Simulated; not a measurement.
# Ta24O59: results and run times by method

The system is a supercell of composition Ta24O59 with a charge of −1 per cell. A run at the r²SCAN level (83 atoms, 1×1×1 k mesh) needed 9.2 s, on one NVIDIA H100 GPU and 4 threads of an AMD EPYC 7R13 (Zen 3).

Cell: 83 atoms, edges of 13.272, 13.272 and 10.709 Å, angles of 90°, 90° and 50.9°, 17.63 Å³ per atom. Single points with forces, run with an electronic-structure code. Settings: a 1×1×1 k mesh; spin-polarised; total moment held. Each one ran with one NVIDIA H100 GPU and 4 threads of an AMD EPYC 7R13 (Zen 3).

| Method | Basis | Gap (eV) | Largest force (eV/Å) | Net moment (μB) | Wall time | Notes |
| --- | --- | --- | --- | --- | --- | --- |
| PBEsol | PAW (an earlier set), 420 eV | 0.10 | 0.019 | 1.00 | 7.0 s | started from an earlier run |
| r²SCAN | PAW (an earlier set), 500 eV | 0.10 | 0.322 | 1.00 | 9.2 s |  |

No ratio is drawn from the two times, since the runs differ in settings.

Times are wall-clock times, each measured once on a shared host, where other jobs can slow it. Other jobs may have used the GPU too. The program was a development build of December 2026, and later builds may differ in speed. With spin, its times can include a search for a lower state. Gaps lie between the cell's highest filled and lowest empty level on the k mesh. The results hold for the settings shown, and need not be converged.
